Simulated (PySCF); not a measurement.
# What CAM-B3LYP and PBE0 cost for C2H8F2OSi2

C2H8F2OSi2 (SMILES FC(F)OC([SiH3])[SiH3]) has 15 atoms, and is taken here as neutral and with spin multiplicity 1. An NMR calculation at the PBE0/pcSseg-1 level (173 basis functions) finished in 23 s in PySCF, on 1 thread of an Intel Xeon 6975P-C (Granite Rapids). Every run below took under a minute.

Neighbour distances include: Si–C 1.90 to 1.92 Å, C–F 1.33 to 1.36 Å, C–O 1.35 to 1.43 Å, Si–H 1.49 to 1.50 Å. NMR calculations, computed with PySCF 2.14.0 (with in-house routines). Settings: pcSseg-1 (173 functions); density fitting. Hardware for each run: 1 thread of an Intel Xeon 6975P-C (Granite Rapids).

| Method | Mean C shielding (ppm) | Mean H shielding (ppm) | HOMO–LUMO gap (eV) | Wall time | Notes |
| --- | --- | --- | --- | --- | --- |
| CAM-B3LYP | 93.3 | 27.22 | 10.88 | 20 s |  |
| PBE0 | 96.9 | 27.07 | 8.51 | 23 s | also field gradients and fields on a grid |

No cost ratio is given, since the runs differ in settings.

Times are wall-clock times, each measured once on a host shared with other jobs, which makes it rough. The results hold for the settings shown, and need not be converged.
